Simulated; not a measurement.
# Timings for InSiNH8: r²SCAN, CCSD(T) and more

InSiNH8 (SMILES [NH3+][InH2-][SiH3]) has 11 atoms, and is taken here as neutral and with spin multiplicity 1. A run at the CCSD(T)/def2-SVP level (98 basis functions) finished in 7.5 s, on 2 threads of an Arm Neoverse V2. Every run below took under ten seconds.

Neighbour distances include: In–Si 2.59 Å, In–N 2.40 Å, In–H 1.74 Å, Si–H 1.50 to 1.51 Å. Single points, computed with an electronic-structure code. Settings: core potential. Each one ran with 2 threads of an Arm Neoverse V2.

| Method | Basis | Energy (hartree) | Correlation energy (hartree) | HOMO–LUMO gap (eV) | Dipole (D) | Wall time | Notes |
| --- | --- | --- | --- | --- | --- | --- | --- |
| PBE0 | def2-TZVPD (208 functions) | −539.02205 | – | 5.70 | 4.76 | 7.8 s | also forces |
| MP2 | def2-TZVPP (235 functions) | −537.94904 | −0.67123 | – | – | 5.4 s | 10 frozen orbitals |
| CCSD(T) | def2-SVP (98 functions) | −537.56461 | −0.46313 | – | – | 7.5 s | 10 frozen orbitals |

No ratio to PBE0/def2-TZVPD is drawn for MP2/def2-TZVPP or CCSD(T)/def2-SVP, since the runs differ in settings.

Another geometry was used too. Neighbour distances include: In–Si 2.56 Å, In–N 2.44 Å, In–H 1.74 Å, Si–H 1.47 to 1.48 Å. Single point, computed with an electronic-structure code. Settings: def2-SVP (98 functions); no search from other starts; core potential. r²SCAN-D4 took 1.7 s on 2 threads of an Arm Neoverse V2. Result: energy −539.04422 hartree, HOMO–LUMO gap 5.24 eV.

The CCSD(T)/def2-SVP run was launched with `dft run input.yaml --threads 2 --pin off --max-ram 5220MiB --events-out events.jsonl --progress --plain --runs-dir runs`.

Times are wall-clock times, each measured once on a shared host, where other jobs can slow it. The times of the program are those of a development build of December 2026. Unless noted, its times include a search for a lower state from other starts. Results belong to these settings; their convergence is not shown here.
